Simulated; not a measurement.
# CHLiS2 at 2 levels of theory: results, times and hardware

CHLiS2 has 5 atoms, and is taken here as neutral and with spin multiplicity 1. A run at the r²SCAN-D4/def2-SVP level (64 basis functions) took 1.9 s, on 1 thread of an Arm Neoverse V2. Every run below took under ten seconds.

Neighbour distances: C–S 1.55 Å, Li–S 2.60 Å, Li–C 2.14 Å, Li–H 1.40 Å. Single points, computed with an electronic-structure code. Each run used 1 thread of an Arm Neoverse V2.
- r²SCAN-D4 (def2-SVP, 64 functions; no search from other starts): 1.9 s; energy −842.20551 hartree
- HF (STO-3G, 29 functions): 0.12 s; energy −831.64928 hartree

No cost ratio is given, since the runs differ in settings.

The r²SCAN-D4/def2-SVP run was launched with `dft run input.yaml --threads 1 --pin off --max-ram 2610MiB --events-out events.jsonl --progress --plain --runs-dir runs`.

Times are wall-clock times, each measured once on a shared host, where other jobs can slow it. The program was a development build of December 2026, and later builds may differ in speed. Unless noted, its times include a search for a lower state from other starts. Results belong to these settings; their convergence is not shown here.
